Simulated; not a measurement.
# Timings for CAlB: PBE, B2PLYP and more

CAlB has 3 atoms, and is taken here as neutral and with spin multiplicity 3, which need not be its ground state. A run at the B2PLYP/def2-QZVPP level (184 basis functions) took 86 s, on 1 thread of an Arm Neoverse V2.

Neighbour distances: Al–C 1.95 Å, Al–B 2.32 Å. Single points, computed with an electronic-structure code. Settings: def2-QZVPP (184 functions); unrestricted. Hardware for each run: 1 thread of an Arm Neoverse V2.

| Method | Energy (hartree) | Wall time | Notes |
| --- | --- | --- | --- |
| BLYP | −305.05233 | 38 s |  |
| PBE | −304.83184 | 38 s |  |
| B97M-V | −305.00810 | 2.0 min |  |
| r²SCAN | −304.98933 | 1.7 min |  |
| HF | −304.20746 | 42 s |  |
| B3LYP | −305.07784 | 48 s |  |
| PBE0 | −304.85127 | 51 s |  |
| ωB97M-V | −305.00535 | 2.7 min |  |
| B2PLYP | −304.87314 | 86 s | 7 frozen orbitals |

No ratio to PBE is drawn for the higher levels, because of searches for a lower state. ⟨S²⟩ of the unrestricted determinant reaches 3.46, against 2.00 for a pure spin state.

The B2PLYP run was launched with `dft run in.yaml --threads 1 --pin off --events-out ev --progress --plain --max-ram 2393MiB`.

Each time is the wall time of a single run on a shared host, where other jobs can slow it. The program was a development build of December 2026, and later builds may differ in speed. Unless noted, its times include a search for a lower state from other starts. The results hold for the settings shown, and need not be converged.
